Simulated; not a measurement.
# The cost of calculations on Cd2Te2

Cd2Te2 has 4 atoms, and is taken here as neutral and with spin multiplicity 1. A run at the HSE06-D4/def2-TZVP level (180 basis functions) took 2.1 s, on 4 threads of an Intel Xeon 6975P-C (Granite Rapids), building on an earlier run. Every run below took under ten seconds.

Neighbour distances: Te–Te 2.92 Å, Cd–Te 2.88 Å. Single points, run with an electronic-structure code. Settings: def2-TZVP (180 functions); no search from other starts; core potential; started from an earlier run. Hardware for each run: 4 threads of an Intel Xeon 6975P-C (Granite Rapids).
- PBE-D4 (also forces): 1.2 s; energy −871.67646 hartree, HOMO–LUMO gap 0.56 eV
- r²SCAN-D4: 2.3 s; energy −871.98725 hartree, HOMO–LUMO gap 0.73 eV
- HSE06-D4: 2.1 s; energy −871.67438 hartree, HOMO–LUMO gap 1.28 eV
- PBE0-D4: 2.5 s; energy −871.67723 hartree, HOMO–LUMO gap 1.97 eV
- ωB97X-V: 4.3 s; energy −871.53624 hartree, HOMO–LUMO gap 5.17 eV

No ratio to PBE-D4 is drawn for the higher levels, since the runs differ in settings.

The HSE06-D4 run was launched with `dft run in.yaml --threads 4 --pin off --events-out ev --progress --plain --max-ram 4787MiB`.

Each time is the wall time of a single run on a shared host, where other jobs can slow it. The times of the program are those of a development build of December 2026. Results belong to these settings; their convergence is not shown here.
